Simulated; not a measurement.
# C2HF2Li: results and run times by method

C2HF2Li has 6 atoms, and is taken here as neutral and with spin multiplicity 1. A run at the CCSD(T)/def2-TZVPP level (157 basis functions) needed 2.5 min, on 1 thread of an AMD EPYC (Zen 3).

Neighbour distances include: C–F 1.37 to 1.41 Å, C–C 1.33 Å, Li–F 1.94 Å, Li–C 1.94 to 2.31 Å. Single points, run with an electronic-structure code. Each one ran with 1 thread of an AMD EPYC (Zen 3).

| Method | Basis | Energy (hartree) | Wall time | Notes |
| --- | --- | --- | --- | --- |
| r²SCAN-D4 | def2-SVP (70 functions) | −283.61057 | 3.9 s | no search from other starts |
| HF | STO-3G (26 functions) | −278.76191 | 0.74 s |  |

No cost ratio is given, since the runs differ in settings.

Another geometry was used too. Neighbour distances include: C–F 1.36 to 1.44 Å, C–C 1.33 Å, Li–F 1.94 Å, Li–C 1.97 to 2.36 Å. Single point, run with an electronic-structure code. Settings: def2-TZVPP (157 functions). CCSD(T) (4 frozen orbitals) took 2.5 min on 1 thread of an AMD EPYC (Zen 3). Result: energy −283.60099 hartree, correlation energy −0.89606 hartree.

The CCSD(T)/def2-TZVPP run was launched with `dft run input.yaml --threads 1 --pin off --max-ram 2610MiB --events-out events.jsonl --progress --plain --runs-dir runs`.

Times are wall-clock times, each measured once on a host shared with other jobs, which makes it rough. The times of the program are those of a development build of December 2026. Unless noted, its times include a search for a lower state from other starts. The results hold for the settings shown, and need not be converged.
